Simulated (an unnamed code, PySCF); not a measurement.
# How long does CCSDT(Q) take for BNH3?

BNH3 has 5 atoms, and is taken here with a charge of +1 and with spin multiplicity 3, which need not be its ground state. A run at the CCSDT(Q)/cc-pVTZ level (102 basis functions) finished in 14 s in the unnamed code, on one NVIDIA H100 GPU and 2 threads of an AMD EPYC 7R13 (Zen 3).

Neighbour distances: B–N 1.33 Å, N–H 1.00 Å, B–H 1.20 to 1.21 Å. Single points, computed with the unnamed code. Settings: unrestricted.

| Method | Basis | Energy (hartree) | Correlation energy (hartree) | Wall time | Hardware | Notes |
| --- | --- | --- | --- | --- | --- | --- |
| PBE | cc-pVTZ (102 functions) | −80.85401 | – | 2.3 s | 1 × NVIDIA H100 + 2 threads, AMD EPYC 7R13 (Zen 3) |  |
| r²SCAN | cc-pVTZ (102 functions) | −80.92419 | – | 2.6 s | 1 × NVIDIA H100 + 2 threads, AMD EPYC 7R13 (Zen 3) |  |
| HF | cc-pVTZ (102 functions) | −80.51752 | – | 0.70 s | 1 thread, AMD EPYC 7R13 (Zen 3) |  |
| B3LYP | cc-pVTZ (102 functions) | −80.97903 | – | 1.5 s | 1 × NVIDIA H100 + 2 threads, AMD EPYC 7R13 (Zen 3) |  |
| PBE0 | cc-pVTZ (102 functions) | −80.86601 | – | 1.9 s | 1 × NVIDIA H100 + 2 threads, AMD EPYC 7R13 (Zen 3) |  |
| ωB97M-V | cc-pVTZ (102 functions) | −80.92580 | – | 2.5 s | 1 × NVIDIA H100 + 2 threads, AMD EPYC 7R13 (Zen 3) |  |
| PBE-QIDH | cc-pVTZ (102 functions) | −80.84685 | – | 1.4 s | 1 × NVIDIA H100 + 2 threads, AMD EPYC 7R13 (Zen 3) | 2 frozen orbitals |
| MP2 | cc-pVDZ (43 functions) | −80.67520 | −0.18075 | 0.18 s | 1 thread, Intel Xeon Platinum 8581C (Emerald Rapids) | no frozen orbitals; no search from other starts; density fitting; also forces |
| RPA@PBE | cc-pVTZ (102 functions) | −80.94701 | −0.46187 | 7.0 s | 1 × NVIDIA H100 + 2 threads, AMD EPYC 7R13 (Zen 3) | 2 frozen orbitals |
| CCSD(T) | cc-pVTZ (102 functions) | −80.78564 | −0.26812 | 2.5 s | 1 × NVIDIA H100 + 2 threads, AMD EPYC 7R13 (Zen 3) | 2 frozen orbitals |
| CCSD(T) | def2-QZVPP (204 functions) | −80.80654 | −0.28229 | 20 s | 4 threads, Arm Neoverse V2 | 2 frozen orbitals |
| CCSDT(Q) | cc-pVTZ (102 functions) | −80.78706 | −0.26953 | 14 s | 1 × NVIDIA H100 + 2 threads, AMD EPYC 7R13 (Zen 3) | 2 frozen orbitals |

No ratio to PBE/cc-pVTZ is drawn for the higher levels, because of different hardware or settings or searches for a lower state. CCSDT(Q)/cc-pVTZ lies 1.42 millihartree below CCSD(T)/cc-pVTZ.

Another geometry was used too. Neighbour distances: B–N 1.33 Å, N–H 1.00 Å, B–H 1.22 Å. Single points, computed with PySCF 2.14.0 (with in-house routines). Settings: unrestricted. Each one ran with 1 thread of an Intel Xeon 6975P-C (Granite Rapids).

| Method | Basis | Energy (hartree) | Correlation energy (hartree) | Notes |
| --- | --- | --- | --- | --- |
| HF | jun-cc-pV(T+d)Z (120 functions) | −80.51809 | – | density fitting |
| B3LYP-D3(BJ) | ma-def2-TZVP (88 functions) | −80.98378 | – | density fitting |
| MP2 | jun-cc-pV(T+d)Z (120 functions) | −80.74371 | −0.22561 | 2 frozen orbitals |
| CCSD(T) | jun-cc-pV(T+d)Z (120 functions) | −80.78731 | −0.26921 | 2 frozen orbitals |

No ratio to HF/jun-cc-pV(T+d)Z is drawn for B3LYP-D3(BJ)/ma-def2-TZVP, MP2/jun-cc-pV(T+d)Z or CCSD(T)/jun-cc-pV(T+d)Z, since the runs differ in settings. MP2/jun-cc-pV(T+d)Z gives 84 % of the correlation energy of CCSD(T)/jun-cc-pV(T+d)Z. The T1 diagnostic reaches 0.048, so coupled cluster is less dependable here than usual.

The CCSDT(Q)/cc-pVTZ run was launched with `dft run in.yaml --threads 2 --pin off --events-out ev --progress --plain --max-ram 16896MiB --backend cuda --devices 0, --max-vram 18GiB`.

Each time is the wall time of a single run on a host shared with other jobs, which makes it rough. Other jobs may have used the GPU too. The unnamed code was a development build of December 2026, and later builds may differ in speed. Unless noted, its times include a search for a lower state from other starts. The results hold for the settings shown, and need not be converged.
